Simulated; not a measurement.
# Timings for CH9AlOSi2: PBE, CCSD(T) and more

CH9AlOSi2 (SMILES C[SiH]([AlH2])O[SiH3]) has 14 atoms, and is taken here as neutral and with spin multiplicity 1. A run at the CCSD(T)/def2-TZVPP level (314 basis functions) finished in 13 min, on 4 threads of an Arm Neoverse V2.

Neighbour distances include: Al–Si 2.47 Å, Si–O 1.63 to 1.65 Å, Si–C 1.87 Å, Si–H 1.48 to 1.50 Å. Single points, run with an electronic-structure code. Hardware for each run: 4 threads of an Arm Neoverse V2.

| Method | Basis | Energy (hartree) | Correlation energy (hartree) | HOMO–LUMO gap (eV) | Dipole (D) | Wall time | Notes |
| --- | --- | --- | --- | --- | --- | --- | --- |
| PBE-D4 | def2-TZVPP (314 functions) | −939.71600 | – | 3.21 | 0.93 | 3.2 s | also forces |
| r²SCAN-D4 | def2-TZVPP (314 functions) | −940.15655 | – | 3.70 | 0.93 | 6.0 s | also forces |
| PBE0-D4 | def2-TZVPP (314 functions) | −939.81242 | – | 5.07 | – | 4.1 s |  |
| ωB97M-V | def2-TZVPP (314 functions) | −940.17723 | – | 8.69 | 0.85 | 16 s | also forces |
| ωB97X-V | def2-TZVPP (314 functions) | −940.13553 | – | 9.21 | – | 11 s |  |
| B2PLYP | def2-TZVPP (314 functions) | −939.85092 | – | – | – | 7.0 s | 17 frozen orbitals |
| MP2 | def2-QZVPP (594 functions) | −938.74238 | −0.79368 | – | – | 32 s | 17 frozen orbitals |
| CCSD(T) | def2-TZVPP (314 functions) | −938.75108 | −0.83400 | – | – | 13 min | 17 frozen orbitals |

On like hardware and at like settings, r²SCAN-D4/def2-TZVPP took about 1.9 times as long as PBE-D4/def2-TZVPP, and ωB97M-V/def2-TZVPP about 4.8 times. No ratio to PBE-D4/def2-TZVPP is drawn for the other higher levels, since the runs differ in settings.

The CCSD(T)/def2-TZVPP run was launched with `dft run in.yaml --threads 4 --pin off --events-out ev --progress --plain --max-ram 10444MiB`.

Times are wall-clock times, each measured once on a shared host, where other jobs can slow it. The times of the program are those of a development build of December 2026. Unless noted, its times include a search for a lower state from other starts. The results hold for the settings shown, and need not be converged.
